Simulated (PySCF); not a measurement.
# The cost of calculations on CHBBrF3O

CHBBrF3O (SMILES FC(F)(F)OBBr) has 8 atoms, and is taken here as neutral and with spin multiplicity 1. An NMR calculation at the B97-2/pcSseg-2 level (293 basis functions) needed 60 s in PySCF, on 1 thread of an Arm Neoverse V1. Every run below took under five minutes.

Neighbour distances include: B–Br 1.89 Å, C–F 1.32 to 1.33 Å, C–O 1.36 Å, B–O 1.36 Å. NMR calculations, computed with PySCF 2.14.0 (with in-house routines). Settings: pcSseg-2 (293 functions); density fitting. Each run used 1 thread of an Arm Neoverse V1.
- KT3: 56 s; mean C shielding 52.1 ppm, mean H shielding 25.29 ppm, HOMO–LUMO gap 5.33 eV
- PBE: 56 s; mean C shielding 43.1 ppm, mean H shielding 24.86 ppm, HOMO–LUMO gap 5.12 eV
- B97-2: 60 s; mean C shielding 53.8 ppm, mean H shielding 25.29 ppm, HOMO–LUMO gap 7.15 eV
- CAM-B3LYP: 1.7 min; mean C shielding 49.6 ppm, mean H shielding 25.22 ppm, HOMO–LUMO gap 9.86 eV
- mPW1PW91: 47 s; mean C shielding 52.4 ppm, mean H shielding 25.16 ppm, HOMO–LUMO gap 7.42 eV

With matching settings and hardware, mPW1PW91 took about 0.83 times as long as PBE. A ratio under one can come from fewer iterations or a quieter host.

Times are wall-clock times, each measured once on a host shared with other jobs, which makes it rough. The results hold for the settings shown, and need not be converged.
